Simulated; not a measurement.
# What HF and r²SCAN cost for CH2F2Si2

CH2F2Si2 (SMILES F[Si](F)=C=[SiH2]) has 7 atoms, and is taken here as neutral and with spin multiplicity 1. A run at the r²SCAN-D4/def2-SVP level (88 basis functions) took 1.0 s, on 1 thread of an AMD EPYC 9R45 (Zen 5). Every run below took under ten seconds.

Neighbour distances: Si–F 1.60 to 1.61 Å, Si–C 1.75 to 1.77 Å, Si–H 1.47 Å. Single points, computed with an electronic-structure code. Hardware for each run: 1 thread of an AMD EPYC 9R45 (Zen 5).

| Method | Basis | Energy (hartree) | HOMO–LUMO gap (eV) | Wall time | Notes |
| --- | --- | --- | --- | --- | --- |
| r²SCAN-D4 | def2-SVP (88 functions) | −817.42997 | 2.41 | 1.0 s | no search from other starts |
| HF | STO-3G (35 functions) | −805.62844 | – | 0.12 s |  |

No cost ratio is given, since the runs differ in settings.

The r²SCAN-D4/def2-SVP run was launched with `dft run input.yaml --threads 1 --pin off --max-ram 2610MiB --events-out events.jsonl --progress --plain --runs-dir runs`.

Times are wall-clock times, each measured once on a shared host, where other jobs can slow it. The program was a development build of December 2026, and later builds may differ in speed. Unless noted, its times include a search for a lower state from other starts. Results belong to these settings; their convergence is not shown here.
